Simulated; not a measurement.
The cost of calculations on C4Ge3

C4Ge3 has 7 atoms, and is taken here with a charge of +1 and with spin multiplicity 2. A run at the PBE0-D4/def2-TZVP level (268 basis functions) took 35 s, on 4 threads of an Arm Neoverse V2. Every run below took under five minutes.

Neighbour distances: Ge–Ge 2.71 Å, Ge–C 2.03 to 2.29 Å, C–C 1.26 Å. Single points, run with an electronic-structure code. Settings: def2-TZVP (268 functions); unrestricted; no search from other starts. Each run used 4 threads of an Arm Neoverse V2.

Method     Energy (hartree)  Wall time  Notes
PBE-D4     −6381.92498       11 s       started from an earlier run
r²SCAN-D4  −6382.90718       62 s       started from an earlier run
PBE0-D4    −6382.05315       35 s

No ratio to PBE-D4 is drawn for r²SCAN-D4 or PBE0-D4, because of different settings or a start from an earlier run.

The PBE0-D4 run was launched with:
    dft run in.yaml --threads 4 --pin off --events-out ev --progress --plain --max-ram 4787MiB

Times are wall-clock times, each measured once on a shared host, where other jobs can slow it. The times of the program are those of a development build of December 2026. Results belong to these settings; their convergence is not shown here.
